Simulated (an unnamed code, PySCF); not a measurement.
# How long does CCSD(T) take for CH9FSi3?

CH9FSi3 (SMILES F[SiH2]C([SiH3])[SiH3]) has 14 atoms, and is taken here as neutral and with spin multiplicity 1. A run at the CCSD(T)/def2-SVP level (127 basis functions) finished in 20 s in the unnamed code, on 2 threads of an Intel Xeon at 2.7 GHz.

Neighbour distances: Si–F 1.63 Å, Si–C 1.87 to 1.89 Å, Si–H 1.49 to 1.50 Å, C–H 1.11 Å. NMR calculations, computed with PySCF 2.14.0 (with in-house routines). Settings: pcSseg-1 (151 functions); density fitting. Each run used 1 thread of an Arm Neoverse V1.

| Method | Mean C shielding (ppm) | Mean H shielding (ppm) | HOMO–LUMO gap (eV) |
| --- | --- | --- | --- |
| KT2 | 194.1 | 27.27 | 6.69 |
| PBE | 191.3 | 27.25 | 6.76 |
| B3LYP | 191.4 | 27.65 | 8.51 |
| B97-2 | 197.6 | 27.65 | 8.70 |
| PBE0 | 198.1 | 27.45 | 8.90 |

Another geometry was used too. Neighbour distances: Si–F 1.63 Å, Si–C 1.87 to 1.90 Å, Si–H 1.49 to 1.50 Å, C–H 1.11 Å. Single points, run with the unnamed code. Each one ran with 2 threads of an Intel Xeon at 2.7 GHz.

| Method | Basis | Energy (hartree) | Correlation energy (hartree) | Wall time | Notes |
| --- | --- | --- | --- | --- | --- |
| MP2 | def2-TZVPP (314 functions) | −1010.32300 | −0.80835 | 11 s | 17 frozen orbitals |
| CCSD(T) | def2-SVP (127 functions) | −1009.75093 | −0.72231 | 20 s | 17 frozen orbitals |

No cost ratio is given, since the runs differ in settings.

Another geometry was used too. Neighbour distances: Si–F 1.61 Å, Si–C 1.89 to 1.91 Å, Si–H 1.46 to 1.47 Å, C–H 1.10 Å. Single point, run with the unnamed code. Settings: def2-SVP (127 functions); no search from other starts. r²SCAN-D4 took 2.6 s on 2 threads of an Intel Xeon at 2.7 GHz. Result: energy −1011.36446 hartree.

The CCSD(T)/def2-SVP run was launched with `dft run input.yaml --threads 2 --pin off --max-ram 4350MiB --events-out events.jsonl --progress --plain --runs-dir runs`.

Each time is the wall time of a single run on a shared host, where other jobs can slow it. The times of the unnamed code are those of a development build of December 2026. Unless noted, its times include a search for a lower state from other starts. The results hold for the settings shown, and need not be converged.
